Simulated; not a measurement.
# CH8SSi2: results and run times by method

CH8SSi2 (SMILES C[SiH]([SiH3])S) has 12 atoms, and is taken here as neutral and with spin multiplicity 1. A run at the CCSD(T)/def2-TZVPP level (269 basis functions) finished in 91 s, on 4 threads of an Arm Neoverse V2. Every run below took under five minutes.

Neighbour distances include: Si–S 2.15 Å, Si–Si 2.34 Å, Si–C 1.87 Å, S–H 1.34 Å. Single points, computed with an electronic-structure code. Hardware for each run: 4 threads of an Arm Neoverse V2.

| Method | Basis | Energy (hartree) | Correlation energy (hartree) | HOMO–LUMO gap (eV) | Dipole (D) | Wall time | Notes |
| --- | --- | --- | --- | --- | --- | --- | --- |
| BLYP-D4 | def2-TZVPP (269 functions) | −1020.15133 | – | 4.97 | – | 1.9 s |  |
| revPBE-D4 | def2-TZVPP (269 functions) | −1019.99900 | – | 5.00 | – | 1.8 s |  |
| B97M-V | def2-TZVPP (269 functions) | −1019.93235 | – | 5.46 | – | 8.5 s |  |
| r²SCAN-D4 | def2-TZVPP (269 functions) | −1020.07251 | – | 5.49 | 0.95 | 4.2 s | also forces |
| HSE06-D4 | def2-TZVPP (269 functions) | −1019.72579 | – | 6.19 | – | 3.0 s |  |
| PBE0-D4 | def2-TZVPP (269 functions) | −1019.75023 | – | 6.96 | – | 2.9 s |  |
| r²SCAN0-D4 | def2-TZVPP (269 functions) | −1020.05987 | – | 7.28 | – | 4.4 s |  |
| PBE-QIDH | def2-TZVPP (269 functions) | −1019.48034 | – | – | – | 4.7 s | 16 frozen orbitals |
| MP2 | def2-QZVPP (507 functions) | −1018.69721 | −0.65807 | – | – | 18 s | 16 frozen orbitals |
| RPA@PBE | def2-TZVPP (269 functions) | −1019.07589 | −1.12435 | – | – | 4.0 s | 16 frozen orbitals |
| CCSD(T) | def2-TZVPP (269 functions) | −1018.71699 | −0.70898 | – | – | 91 s | 16 frozen orbitals |

On like hardware and at like settings, PBE-QIDH/def2-TZVPP took about 2.5 times as long as BLYP-D4/def2-TZVPP, RPA@PBE/def2-TZVPP about 2.1 times and CCSD(T)/def2-TZVPP about 49 times. No ratio to BLYP-D4/def2-TZVPP is drawn for r²SCAN-D4/def2-TZVPP or MP2/def2-QZVPP, since the runs differ in settings.

The CCSD(T)/def2-TZVPP run was launched with `dft run in.yaml --threads 4 --pin off --events-out ev --progress --plain --max-ram 10444MiB`.

Each time is the wall time of a single run on a shared host, where other jobs can slow it. The times of the program are those of a development build of December 2026. Unless noted, its times include a search for a lower state from other starts. The results hold for the settings shown, and need not be converged.
